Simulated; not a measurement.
# MgBH3Se: results and run times by method

MgBH3Se has 6 atoms, and is taken here as neutral and with spin multiplicity 1. A run at the CCSD(T)/def2-TZVPP level (153 basis functions) took 51 s, on 2 threads of an Arm Neoverse V2. Every run below took under a minute.

Neighbour distances: B–Se 1.93 Å, Mg–B 2.75 Å, Se–H 1.47 Å, B–H 1.19 Å. Single points, computed with an electronic-structure code. Settings: def2-TZVPP (153 functions). Each one ran with 2 threads of an Arm Neoverse V2.
- PBE-D4: 1.9 s; energy −2627.76301 hartree
- r²SCAN-D4: 4.3 s; energy −2628.22645 hartree
- B3LYP-D4: 2.9 s; energy −2628.36498 hartree
- PBE0-D4: 2.6 s; energy −2627.86349 hartree, HOMO–LUMO gap 3.40 eV
- ωB97M-V: 10 s; energy −2628.11817 hartree
- CCSD(T) (11 frozen orbitals): 51 s; energy −2626.52021 hartree, correlation energy −0.63717 hartree

With matching settings and hardware, r²SCAN-D4 took about 2.2 times as long as PBE-D4, ωB97M-V about 5.3 times and CCSD(T) about 27 times.

The CCSD(T) run was launched with `dft run in.yaml --threads 2 --pin off --events-out ev --progress --plain --max-ram 4352MiB`.

Each time is the wall time of a single run on a shared host, where other jobs can slow it. The program was a development build of December 2026, and later builds may differ in speed. Unless noted, its times include a search for a lower state from other starts. Results belong to these settings; their convergence is not shown here.
